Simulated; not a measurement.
Timings for C4H4Li: HF and r²SCAN

C4H4Li (SMILES [Li][C]=C1CC1) has 9 atoms, and is taken here as neutral and with spin multiplicity 2. A run at the r²SCAN-D4/def2-SVP level (85 basis functions) finished in 3.6 s, on 2 threads of an Intel Xeon at 2.7 GHz. Every run below took under ten seconds.

Neighbour distances: C–C 1.27 to 1.50 Å, Li–C 1.83 Å, C–H 1.08 Å. Single points, computed with an electronic-structure code. Settings: unrestricted. Hardware for each run: 2 threads of an Intel Xeon at 2.7 GHz.

Method     Basis                    Energy (hartree)  Wall time  Notes
r²SCAN-D4  def2-SVP (85 functions)  −161.99068        3.6 s      no search from other starts
HF         STO-3G (29 functions)    −159.12861        0.61 s

No ratio is drawn from the two times, since the runs differ in settings. ⟨S²⟩ of the unrestricted determinant reaches 1.02, against 0.75 for a pure spin state.

The r²SCAN-D4/def2-SVP run was launched with:
    dft run input.yaml --threads 2 --pin off --max-ram 4350MiB --events-out events.jsonl --progress --plain --runs-dir runs

Each time is the wall time of a single run on a shared host, where other jobs can slow it. The times of the program are those of a development build of December 2026. Unless noted, its times include a search for a lower state from other starts. Results belong to these settings; their convergence is not shown here.
